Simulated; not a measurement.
# Timings for GeSiH4ClF: BLYP, CCSD(T) and more

GeSiH4ClF (SMILES F[SiH2][GeH2][Cl]) has 8 atoms, and is taken here as neutral and with spin multiplicity 1. A run at the CCSD(T)/def2-TZVPP level (219 basis functions) needed 2.1 min, on 4 threads of an Arm Neoverse V1.

Neighbour distances include: Ge–Cl 2.16 Å, Ge–Si 2.39 Å, Si–F 1.60 Å, Ge–H 1.54 Å. Single points, computed with an electronic-structure code. Each one ran with 4 threads of an Arm Neoverse V1.

| Method | Basis | Energy (hartree) | Correlation energy (hartree) | HOMO–LUMO gap (eV) | Dipole (D) | Wall time | Notes |
| --- | --- | --- | --- | --- | --- | --- | --- |
| BLYP-D4 | def2-TZVPP (219 functions) | −2929.16062 | – | 5.12 | – | 2.0 s |  |
| revPBE-D4 | def2-TZVPP (219 functions) | −2928.78495 | – | 5.18 | – | 1.9 s |  |
| B97M-V | def2-TZVPP (219 functions) | −2928.49752 | – | 5.72 | – | 10 s |  |
| r²SCAN-D4 | def2-TZVPP (219 functions) | −2929.00738 | – | 5.69 | 2.42 | 5.5 s | also forces |
| HSE06-D4 | def2-TZVPP (219 functions) | −2928.46684 | – | 6.43 | – | 3.8 s |  |
| PBE0-D4 | def2-TZVPP (219 functions) | −2928.48529 | – | 7.20 | – | 3.2 s |  |
| r²SCANh-D4 | def2-TZVPP (219 functions) | −2928.99160 | – | 6.43 | – | 6.5 s |  |
| B2PLYP | def2-TZVPP (219 functions) | −2928.43952 | – | – | – | 5.5 s | 20 frozen orbitals |
| MP2 | def2-QZVPP (406 functions) | −2926.94733 | −1.13290 | – | – | 19 s | 20 frozen orbitals |
| RPA@PBE | def2-TZVPP (219 functions) | −2927.00379 | −1.32983 | – | – | 4.6 s | 20 frozen orbitals |
| CCSD(T) | def2-TZVPP (219 functions) | −2926.63071 | −0.88542 | – | – | 2.1 min | 20 frozen orbitals |

With matching settings and hardware, B2PLYP/def2-TZVPP took about 2.8 times as long as BLYP-D4/def2-TZVPP, RPA@PBE/def2-TZVPP about 2.3 times and CCSD(T)/def2-TZVPP about 66 times. No ratio to BLYP-D4/def2-TZVPP is drawn for r²SCAN-D4/def2-TZVPP or MP2/def2-QZVPP, since the runs differ in settings.

The CCSD(T)/def2-TZVPP run was launched with `dft run in.yaml --threads 4 --pin off --events-out ev --progress --plain --max-ram 10444MiB`.

Times are wall-clock times, each measured once on a shared host, where other jobs can slow it. The times of the program are those of a development build of December 2026. Unless noted, its times include a search for a lower state from other starts. The results hold for the settings shown, and need not be converged.
